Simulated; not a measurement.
# Timings for C5H11N: r²SCAN, CCSD(T) and more

C5H11N (SMILES C=CC(C)(C)N) has 17 atoms, and is taken here as neutral and with spin multiplicity 1. A run at the CCSD(T)/def2-SVP level (139 basis functions) finished in 77 s, on 2 threads of an Intel Xeon at 2.5 GHz (Skylake/Cascade Lake).

Neighbour distances: C–N 1.46 Å, C–C 1.34 to 1.54 Å, N–H 1.02 Å, C–H 1.09 to 1.10 Å. Single points, computed with an electronic-structure code. Hardware for each run: 2 threads of an Intel Xeon at 2.5 GHz (Skylake/Cascade Lake).

| Method | Basis | Energy (hartree) | Correlation energy (hartree) | Wall time | Notes |
| --- | --- | --- | --- | --- | --- |
| MP2 | def2-TZVPP (340 functions) | −251.33768 | −1.07371 | 46 s | 6 frozen orbitals |
| CCSD(T) | def2-SVP (139 functions) | −250.96744 | −0.98056 | 77 s | 6 frozen orbitals |

No ratio is drawn from the two times, since the runs differ in settings.

Another geometry was used too. Neighbour distances: C–N 1.46 Å, C–C 1.32 to 1.53 Å, N–H 1.01 Å, C–H 1.08 to 1.09 Å. Single point, run with an electronic-structure code. Settings: def2-SVP (139 functions); no search from other starts. r²SCAN-D4 took 4.8 s on 2 threads of an Intel Xeon at 2.5 GHz (Skylake/Cascade Lake). Result: energy −251.53927 hartree, HOMO–LUMO gap 5.31 eV.

The CCSD(T)/def2-SVP run was launched with `dft run input.yaml --threads 2 --pin off --max-ram 5220MiB --events-out events.jsonl --progress --plain --runs-dir runs`.

Each time is the wall time of a single run on a host shared with other jobs, which makes it rough. The program was a development build of December 2026, and later builds may differ in speed. Unless noted, its times include a search for a lower state from other starts. The results hold for the settings shown, and need not be converged.
